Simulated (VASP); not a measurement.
# Timings for HoLa: PBE and r²SCAN

The system is a crystal of composition HoLa. A run at the r²SCAN level (2 atoms, 5×5×5 k mesh) needed 6.7 min in VASP, with 1 MPI rank on an Intel Xeon Platinum 8488C (Sapphire Rapids).

Cell: 2 atoms, space group Pm-3m, edges of 4.406 Å, angles of 90°, 42.75 Å³ per atom. Single points, computed with VASP 6.6.1. Settings: a 5×5×5 k mesh; no spin polarisation.
- PBE (plane waves to 600 eV with PAW (Ho, La)): 3.2 min with 1 MPI rank on an Intel Xeon (Emerald Rapids); no gap, pressure −2.9 GPa
- r²SCAN (plane waves to 800 eV with PAW (Ho, La)): 6.7 min with 1 MPI rank on an Intel Xeon Platinum 8488C (Sapphire Rapids); no gap, pressure −3.2 GPa

No ratio is drawn from the two times, since the runs differ in hardware and settings. The time of r²SCAN includes a first step with PBE, which took 2.9 min. A busy host probably lengthened the run of r²SCAN.

Each step of the r²SCAN run was launched with `mpirun -np 1 vasp_std > vasp.out`.

Times are wall-clock times, each measured once on a host shared with other jobs, which makes it rough. Results belong to these settings; their convergence is not shown here.
